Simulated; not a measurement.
# TaSb: results and run times by method

The system is a crystal of composition TaSb. A run at the HSE06 level (4 atoms, 6×6×4 k mesh) needed 76 s, on 2 threads of an Arm Neoverse V1. Every run below took under five minutes.

Cell: 4 atoms, space group P6_3/mmc, edges of 4.247, 4.247 and 5.921 Å, angles of 90°, 90° and 120°, 23.12 Å³ per atom. Single points with forces, stress, populations and fields on a grid, computed with an electronic-structure code. Settings: no spin polarisation. Each run used 2 threads of an Arm Neoverse V1.
- PBE (plane waves to 420 eV with PAW; 10×10×6 mesh; also bands on a path, DOS and Bader charges): 42 s; no gap, pressure 0.0 GPa
- r²SCAN (plane waves to 500 eV with PAW; 10×10×6 mesh): 16 s; no gap, pressure −1.8 GPa
- HSE06 (plane waves to 420 eV with PAW; 6×6×4 mesh): 76 s; no gap, pressure −3.1 GPa

No ratio to PBE is drawn for r²SCAN or HSE06, since the runs differ in settings.

The HSE06 run was launched with `dft run input.yaml --threads 2 --pin off --max-ram 2662MiB --backend cpu --events-out ev --progress --plain --runs-dir out`.

Times are wall-clock times, each measured once on a shared host, where other jobs can slow it. The program was a development build of December 2026, and later builds may differ in speed. The results hold for the settings shown, and need not be converged.
